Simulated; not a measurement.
# How long does r²SCAN take for AlGeSiH6?

AlGeSiH6 has 9 atoms, and is taken here as neutral and with spin multiplicity 2. A run at the r²SCAN-D4/def2-SVP level (98 basis functions) needed 3.3 s, on 2 threads of an Intel Xeon Platinum 8259CL (Cascade Lake).

Neighbour distances include: Ge–Si 2.53 Å, Al–Ge 2.77 Å, Al–Si 2.50 Å, Ge–H 1.64 Å. Single points, run with an electronic-structure code. Settings: unrestricted. Hardware for each run: 2 threads of an Intel Xeon Platinum 8259CL (Cascade Lake).
- r²SCAN-D4 (def2-SVP, 98 functions; no search from other starts): 3.3 s; energy −2611.96889 hartree
- HF (STO-3G, 42 functions): 0.46 s; energy −2579.74101 hartree

No ratio is drawn from the two times, since the runs differ in settings.

The r²SCAN-D4/def2-SVP run was launched with `dft run input.yaml --threads 2 --pin off --max-ram 4350MiB --events-out events.jsonl --progress --plain --runs-dir runs`.

Times are wall-clock times, each measured once on a host shared with other jobs, which makes it rough. The times of the program are those of a development build of December 2026. Unless noted, its times include a search for a lower state from other starts. Results belong to these settings; their convergence is not shown here.
